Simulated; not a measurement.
# The cost of calculations on MnAs

The system is a crystal of composition MnAs. A run at the r²SCAN level (4 atoms, 10×10×8 k mesh) needed 57 s, on 1 thread of an AMD EPYC 9R45 (Zen 5). Every run below took under a minute.

Cell: 4 atoms, space group P4/nmm, edges of 3.325, 3.325 and 5.220 Å, angles of 90°, 14.43 Å³ per atom. Single points with forces, stress and populations, run with an electronic-structure code. Settings: a 10×10×8 k mesh; spin-polarised. Hardware for each run: 1 thread of an AMD EPYC 9R45 (Zen 5).

| Method | Basis | Gap (eV) | Pressure (GPa) | Largest force (eV/Å) | Net moment (μB) | Wall time | Notes |
| --- | --- | --- | --- | --- | --- | --- | --- |
| PBE | PAW, 420 eV | none | 0.0 | 0.003 | 4.45 | 59 s | also bands on a path, DOS and Bader charges |
| r²SCAN | PAW, 500 eV | none | 10.8 | 0.180 | 6.13 | 57 s |  |

No cost ratio is given, since the runs differ in settings.

The r²SCAN run was launched with `dft run input.yaml --threads 1 --pin off --max-ram 2560MiB --backend cpu --events-out ev --progress --plain --runs-dir out`.

Times are wall-clock times, each measured once on a shared host, where other jobs can slow it. The times of the program are those of a development build of December 2026. With spin, its times can include a search for a lower state. Some runs may not have reached the lowest state. The results hold for the settings shown, and need not be converged.
